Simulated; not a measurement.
C3H7GeO at 3 levels of theory: results, times and hardware

C3H7GeO (SMILES [CH2][CH][CH2][GeH][OH]) has 12 atoms, and is taken here as neutral and with spin multiplicity 2. A run at the PBE0-D4/def2-TZVP level (214 basis functions) needed 8.1 s, on 2 threads of an Intel Xeon Platinum 8488C (Sapphire Rapids). Every run below took under ten seconds.

Neighbour distances include: Ge–O 1.79 Å, Ge–C 2.18 Å, C–C 1.34 to 1.44 Å, Ge–H 1.61 Å. Single points, run with an electronic-structure code. Settings: unrestricted. Hardware for each run: 2 threads of an Intel Xeon Platinum 8488C (Sapphire Rapids).

Method     Basis                     Energy (hartree)  Wall time  Notes
r²SCAN-D4  def2-SVP (123 functions)  −2270.18407       3.6 s      no search from other starts
HF         STO-3G (45 functions)     −2241.78790       0.38 s

No cost ratio is given, since the runs differ in settings. ⟨S²⟩ of the unrestricted determinant reaches 1.08, against 0.75 for a pure spin state.

Another geometry was used too. Neighbour distances include: Ge–O 1.79 Å, Ge–C 2.00 Å, C–C 1.34 to 1.48 Å, Ge–H 1.55 Å. Single point, computed with an electronic-structure code. Settings: def2-TZVP (214 functions); unrestricted. PBE0-D4 took 8.1 s on 2 threads of an Intel Xeon Platinum 8488C (Sapphire Rapids). Result: energy −2270.31353 hartree.

The PBE0-D4/def2-TZVP run was launched with:
    dft run input.yaml --threads 2 --pin off --max-ram 4350MiB --events-out events.jsonl --progress --plain --runs-dir runs

Times are wall-clock times, each measured once on a host shared with other jobs, which makes it rough. The times of the program are those of a development build of December 2026. Unless noted, its times include a search for a lower state from other starts. Results belong to these settings; their convergence is not shown here.
